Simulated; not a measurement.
# The cost of calculations on KNH3SF

KNH3SF has 7 atoms, and is taken here as neutral and with spin multiplicity 1. A run at the CCSD(T)/6-31G* level (90 basis functions) took 17 s, on 1 thread of an Intel Xeon at 2.5 GHz (Skylake/Cascade Lake). Every run below took under a minute.

Neighbour distances include: K–S 3.39 Å, K–F 2.02 Å, N–S 1.70 Å, S–H 1.34 Å. Single points, computed with an electronic-structure code. Settings: 6-31G* (90 functions). Each one ran with 1 thread of an Intel Xeon at 2.5 GHz (Skylake/Cascade Lake).

| Method | Energy (hartree) | Correlation energy (hartree) | Wall time | Notes |
| --- | --- | --- | --- | --- |
| PBE-D4 | −1153.94570 | – | 4.8 s |  |
| RPBE | −1154.38302 | – | 5.1 s |  |
| B97M-V | −1154.19341 | – | 19 s |  |
| HF | −1152.28223 | – | 3.3 s |  |
| B3LYP | −1154.52561 | – | 7.2 s |  |
| r²SCAN0 | −1154.33148 | – | 12 s |  |
| ωB97M-V | −1154.39397 | – | 29 s |  |
| B2PLYP | −1154.04941 | – | 8.4 s | 12 frozen orbitals |
| MP2 | −1152.88987 | −0.60764 | 4.2 s | 12 frozen orbitals |
| RPA@PBE | −1153.18811 | −0.94611 | 15 s | 12 frozen orbitals |
| CCSD(T) | −1152.94234 | −0.66011 | 17 s | 12 frozen orbitals |

With matching settings and hardware, ωB97M-V took about 5.9 times as long as PBE-D4, B2PLYP about 1.8 times and MP2 about 0.88 times. A ratio under one can come from fewer iterations or a quieter host. No ratio to PBE-D4 is drawn for RPA@PBE or CCSD(T), because of different settings or searches for a lower state. MP2 gives 92 % of the correlation energy of CCSD(T).

The CCSD(T) run was launched with `dft run molecule.yaml --threads 1 --pin off --max-ram 2610MiB --events-out events.jsonl --progress --plain --runs-dir runs`.

Times are wall-clock times, each measured once on a host shared with other jobs, which makes it rough. The program was a development build of December 2026, and later builds may differ in speed. Unless noted, its times include a search for a lower state from other starts. The results hold for the settings shown, and need not be converged.
